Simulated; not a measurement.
# What HF and r²SCAN cost for AlGeH4I

AlGeH4I has 7 atoms, and is taken here as neutral and with spin multiplicity 1. A run at the r²SCAN-D4/def2-SVP level (96 basis functions) finished in 1.6 s, on 2 threads of an Arm Neoverse V2. Every run below took under ten seconds.

Neighbour distances: Ge–I 2.52 Å, Al–Ge 2.78 Å, Al–H 1.55 to 1.74 Å. Single points, run with an electronic-structure code. Each run used 2 threads of an Arm Neoverse V2.

| Method | Basis | Energy (hartree) | Wall time | Notes |
| --- | --- | --- | --- | --- |
| r²SCAN-D4 | def2-SVP (96 functions) | −2619.28633 | 1.6 s | no search from other starts; core potential |
| HF | STO-3G (58 functions) | −9143.73998 | 0.38 s |  |

No cost ratio is given, since the runs differ in settings.

The r²SCAN-D4/def2-SVP run was launched with `dft run input.yaml --threads 2 --pin off --max-ram 4350MiB --events-out events.jsonl --progress --plain --runs-dir runs`.

Times are wall-clock times, each measured once on a host shared with other jobs, which makes it rough. The times of the program are those of a development build of December 2026. Unless noted, its times include a search for a lower state from other starts. The results hold for the settings shown, and need not be converged.
